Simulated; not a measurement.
Timings for CGaO: PBE, CCSDT(Q) and more

CGaO has 3 atoms, and is taken here as neutral and with spin multiplicity 4, which need not be its ground state. A run at the CCSDT(Q)/cc-pVTZ level (103 basis functions) finished in 39 s, on one NVIDIA H100 GPU and 2 threads of an AMD EPYC 7R13 (Zen 3).

Neighbour distances: Ga–O 1.65 Å, Ga–C 1.96 Å. Single points, run with an electronic-structure code.

Method    Basis                       Energy (hartree)  Correlation energy (hartree)  Dipole (D)  Wall time  Hardware                                            Notes
PBE       cc-pVTZ (103 functions)     −2037.61267       –                             –           2.3 s      1 × NVIDIA H100 + 2 threads, AMD EPYC 7R13 (Zen 3)  unrestricted
B97M-V    cc-pVTZ (103 functions)     −2037.63509       –                             –           6.5 s      1 × NVIDIA H100 + 2 threads, AMD EPYC 7R13 (Zen 3)  unrestricted
r²SCAN    cc-pVTZ (103 functions)     −2037.96553       –                             3.00        3.2 s      1 × NVIDIA H100 + 2 threads, AMD EPYC 7R13 (Zen 3)  unrestricted; also forces
HF        cc-pVTZ (103 functions)     −2035.86896       –                             –           8.5 s      1 thread, AMD EPYC 7R13 (Zen 3)                     unrestricted
B3LYP     cc-pVTZ (103 functions)     −2038.07054       –                             –           2.5 s      1 × NVIDIA H100 + 2 threads, AMD EPYC 7R13 (Zen 3)  unrestricted
HSE06     cc-pVDZ (55 functions)      −2037.53147       –                             –           2.6 s      1 thread, Arm Neoverse V2                           unrestricted
ωB97M-V   cc-pVTZ (103 functions)     −2037.88326       –                             3.27        7.0 s      1 × NVIDIA H100 + 2 threads, AMD EPYC 7R13 (Zen 3)  unrestricted; also forces
B2PLYP    cc-pVTZ (103 functions)     −2037.53670       –                             –           8.0 s      1 × NVIDIA H100 + 2 threads, AMD EPYC 7R13 (Zen 3)  16 frozen orbitals; unrestricted
MP2       STO-3G (28 functions)       −2012.17076       −0.21215                      –           2.7 s      1 thread, Arm Neoverse V2                           11 frozen orbitals; restricted open-shell; also forces
RPA@PBE   cc-pVTZ (103 functions)     −2036.45989       −0.65679                      –           2.9 s      1 × NVIDIA H100 + 2 threads, AMD EPYC 7R13 (Zen 3)  16 frozen orbitals; unrestricted
CCSD(T)   cc-pVTZ (103 functions)     −2036.28788       −0.42165                      –           24 s       1 × NVIDIA H100 + 2 threads, AMD EPYC 7R13 (Zen 3)  16 frozen orbitals; restricted open-shell; also forces
CCSD(T)   def2-QZVPP (203 functions)  −2036.32609       −0.44594                      –           11 min     1 thread, Arm Neoverse V2                           16 frozen orbitals; restricted open-shell
CCSDT(Q)  cc-pVTZ (103 functions)     −2036.29170       −0.42271                      –           39 s       1 × NVIDIA H100 + 2 threads, AMD EPYC 7R13 (Zen 3)  16 frozen orbitals; unrestricted

No ratio to PBE/cc-pVTZ is drawn for the higher levels, because of different hardware or settings or searches for a lower state.

The CCSDT(Q)/cc-pVTZ run was launched with:
    dft run in.yaml --threads 2 --pin off --events-out ev --progress --plain --max-ram 16896MiB --backend cuda --devices 0, --max-vram 18GiB

Each time is the wall time of a single run on a host shared with other jobs, which makes it rough. Other jobs may have used the GPU too. The times of the program are those of a development build of December 2026. Unless noted, its times include a search for a lower state from other starts. Results belong to these settings; their convergence is not shown here.
